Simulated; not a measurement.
How long does CCSD(T) take for C12H16S2Ti?

C12H16S2Ti has 31 atoms, and is taken here as neutral and with spin multiplicity 1. A run at the CCSD(T)/def2-SVP level (315 basis functions) took 33 s, on one NVIDIA H100 GPU and 2 threads of an AMD EPYC 7R13 (Zen 3), building on an earlier run. Every run below took under a minute.

Neighbour distances include: Ti–S 2.39 to 2.40 Å, Ti–C 2.37 to 2.41 Å, C–S 1.82 to 1.83 Å, C–C 1.41 to 1.43 Å. Single points, run with an electronic-structure code. Settings: no search from other starts. Each run used one NVIDIA H100 GPU and 2 threads of an AMD EPYC 7R13 (Zen 3).

Method     Basis                      Energy (hartree)  Correlation energy (hartree)  HOMO–LUMO gap (eV)  Wall time  Notes
PBE-D4     def2-SVP (315 functions)   −2111.05456       –                             1.79                2.2 s      started from an earlier run
r²SCAN-D4  def2-TZVP (587 functions)  −2112.72931       –                             2.07                4.1 s      density fitting; started from an earlier run
HF         STO-3G (112 functions)     −2084.46808       –                             11.20               1.6 s
PBE0-D4    def2-SVP (315 functions)   −2111.18050       –                             3.59                3.0 s      started from an earlier run
MP2        def2-TZVP (587 functions)  −2110.18657       −2.78512                      –                   6.0 s      27 frozen orbitals; started from an earlier run
CCSD(T)    def2-SVP (315 functions)   −2109.01288       −2.49544                      –                   33 s       27 frozen orbitals; started from an earlier run

No ratio to PBE-D4/def2-SVP is drawn for the higher levels, because of different settings or a start from an earlier run.

The CCSD(T)/def2-SVP run was launched with:
    dft run in.yaml --threads 2 --pin off --events-out ev --progress --plain --max-ram 22528MiB --backend cuda --devices 0, --max-vram 18GiB

Each time is the wall time of a single run on a shared host, where other jobs can slow it. Other jobs may have used the GPU too. The times of the program are those of a development build of December 2026. Results belong to these settings; their convergence is not shown here.
